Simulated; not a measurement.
# What PBE and CCSD(T) cost for CCo

CCo has 2 atoms, and is taken here with a charge of +1 and with spin multiplicity 5, which need not be its ground state. A run at the CCSD(T)/def2-SVP level (45 basis functions) finished in 3.2 s, on 1 thread of an Arm Neoverse V1. Every run below took under a minute.

Neighbour distances: Co–C 1.61 Å. Single points, computed with an electronic-structure code.

| Method | Basis | Energy (hartree) | Correlation energy (hartree) | Wall time | Hardware | Notes |
| --- | --- | --- | --- | --- | --- | --- |
| PBE | def2-TZVPP (95 functions) | −1420.07187 | – | 7.0 s | 1 × NVIDIA H100 + 2 threads, AMD EPYC 7R13 (Zen 3) | unrestricted |
| r²SCAN | def2-TZVPP (95 functions) | −1420.32372 | – | 6.5 s | 1 × NVIDIA H100 + 2 threads, AMD EPYC 7R13 (Zen 3) | unrestricted |
| HF | def2-TZVPP (95 functions) | −1418.77858 | – | 26 s | 1 thread, AMD EPYC 7R13 (Zen 3) | unrestricted |
| B3LYP | def2-TZVPP (95 functions) | −1420.38676 | – | 2.9 s | 1 × NVIDIA H100 + 2 threads, AMD EPYC 7R13 (Zen 3) | unrestricted |
| PBE0 | def2-TZVPP (95 functions) | −1420.06812 | – | 2.6 s | 1 × NVIDIA H100 + 2 threads, AMD EPYC 7R13 (Zen 3) | unrestricted |
| ωB97M-V | def2-TZVPP (95 functions) | −1420.25197 | – | 4.5 s | 1 × NVIDIA H100 + 2 threads, AMD EPYC 7R13 (Zen 3) | unrestricted |
| B2PLYP | def2-TZVPP (95 functions) | −1420.03579 | – | 2.5 s | 1 × NVIDIA H100 + 2 threads, AMD EPYC 7R13 (Zen 3) | 10 frozen orbitals; unrestricted |
| RPA@PBE | def2-TZVPP (95 functions) | −1419.36070 | −0.68946 | 5.5 s | 1 × NVIDIA H100 + 2 threads, AMD EPYC 7R13 (Zen 3) | 10 frozen orbitals; unrestricted |
| CCSD(T) | def2-SVP (45 functions) | −1418.83477 | −0.32569 | 3.2 s | 1 thread, Arm Neoverse V1 | 10 frozen orbitals; restricted open-shell; no search from other starts |

No ratio to PBE/def2-TZVPP is drawn for the higher levels, because of different hardware or settings or searches for a lower state. ⟨S²⟩ of the unrestricted determinant reaches 6.77, against 6.00 for a pure spin state. The T1 diagnostic reaches 0.086, so coupled cluster is less dependable here than usual.

The CCSD(T)/def2-SVP run was launched with `dft run in.yaml --threads 1 --pin off --events-out ev --progress --plain --max-ram 2393MiB`.

Each time is the wall time of a single run on a host shared with other jobs, which makes it rough. Other jobs may have used the GPU too. The times of the program are those of a development build of December 2026. Unless noted, its times include a search for a lower state from other starts. The results hold for the settings shown, and need not be converged.
